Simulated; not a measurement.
# Timings for C3H11AlN: r²SCAN and PBE0

C3H11AlN (SMILES C[NH2+][Al]([CH3])[CH3]) has 16 atoms, and is taken here with a charge of +1 and with spin multiplicity 3, which need not be its ground state. A run at the PBE0/def2-SVPD level (192 basis functions) needed 16 s, on 2 threads of an Arm Neoverse V1. Every run below took under a minute.

Neighbour distances include: Al–N 2.03 Å, Al–C 1.94 Å, C–N 1.51 Å, N–H 1.03 Å. Single point, run with an electronic-structure code. Settings: def2-SVPD (192 functions); unrestricted. PBE0 took 16 s on 2 threads of an Arm Neoverse V1. Result: energy −417.21635 hartree.

Another geometry was used too. Neighbour distances include: Al–N 2.07 Å, Al–C 1.96 to 1.97 Å, C–N 1.48 Å, N–H 1.02 Å. Single point, run with an electronic-structure code. Settings: def2-SVP (129 functions); unrestricted; no search from other starts. r²SCAN-D4 took 5.4 s on 2 threads of an Arm Neoverse V1. Result: energy −417.39716 hartree.

The PBE0/def2-SVPD run was launched with `dft run input.yaml --threads 2 --pin off --max-ram 4350MiB --events-out events.jsonl --progress --plain --runs-dir runs`.

Each time is the wall time of a single run on a host shared with other jobs, which makes it rough. The times of the program are those of a development build of December 2026. Unless noted, its times include a search for a lower state from other starts. Results belong to these settings; their convergence is not shown here.
